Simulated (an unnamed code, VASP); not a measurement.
Ca2PtS3 at 2 levels of theory: results, times and hardware

The system is a crystal of composition Ca2PtS3. A relaxation of cell and atoms at the r²SCAN+rVV10 level (6 atoms, 6×6×6 k mesh) took 35 min in VASP, with 1 MPI rank on an Intel Xeon.

Starting cell: 6 atoms, space group R-3m, edges of 5.064 Å, angles of 79.7°, 20.72 Å³ per atom. Relaxation of cell and atoms, run with VASP 6.6.1. Settings: plane waves to 600 eV with PAW (Ca_sv, Pt, S); a 6×6×6 k mesh; no spin polarisation. r²SCAN+rVV10 took 35 min with 1 MPI rank on an Intel Xeon. Result: relaxed volume 21.43 Å³/atom, no gap.

The time of r²SCAN+rVV10 includes a first step with PBE, which took 94 s.

Starting cell: 6 atoms, space group R-3m, edges of 6.082 Å, angles of 60.8°, 27.01 Å³ per atom. Relaxation of cell and atoms, computed with the unnamed code. Settings: plane waves to 420 eV with PAW; a 4×4×4 k mesh; no spin polarisation; PBEsol. Result: relaxed volume 20.71 Å³/atom, no gap.

Each step of the r²SCAN+rVV10 run was launched with:
    mpirun -np 1 vasp_std > vasp.out

Each time is the wall time of a single run on a shared host, where other jobs can slow it. Results belong to these settings; their convergence is not shown here.
